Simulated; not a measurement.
# CH2AlISi: results and run times by method

CH2AlISi (SMILES [Si]=[CH][AlH][I]) has 6 atoms, and is taken here as neutral and with spin multiplicity 1. A run at the CCSD(T)/def2-SVP level (86 basis functions) needed 6.9 s, on 1 thread of an Arm Neoverse V1. Every run below took under a minute.

Neighbour distances include: Al–I 2.55 Å, Si–C 1.73 Å, Al–C 1.88 Å, Al–H 1.58 Å. Single points, computed with an electronic-structure code. Settings: core potential. Each one ran with 1 thread of an Arm Neoverse V1.

| Method | Basis | Energy (hartree) | Correlation energy (hartree) | HOMO–LUMO gap (eV) | Dipole (D) | Wall time | Notes |
| --- | --- | --- | --- | --- | --- | --- | --- |
| PBE0 | def2-TZVPD (200 functions) | −868.69673 | – | 4.79 | 0.98 | 15 s | also forces |
| MP2 | def2-TZVPP (193 functions) | −867.40333 | −0.82924 | – | – | 10 s | 15 frozen orbitals |
| CCSD(T) | def2-SVP (86 functions) | −866.77449 | −0.43944 | – | – | 6.9 s | 15 frozen orbitals |

No ratio to PBE0/def2-TZVPD is drawn for MP2/def2-TZVPP or CCSD(T)/def2-SVP, since the runs differ in settings.

The CCSD(T)/def2-SVP run was launched with `dft run input.yaml --threads 1 --pin off --max-ram 2610MiB --events-out events.jsonl --progress --plain --runs-dir runs`.

Times are wall-clock times, each measured once on a shared host, where other jobs can slow it. The program was a development build of December 2026, and later builds may differ in speed. Unless noted, its times include a search for a lower state from other starts. The results hold for the settings shown, and need not be converged.
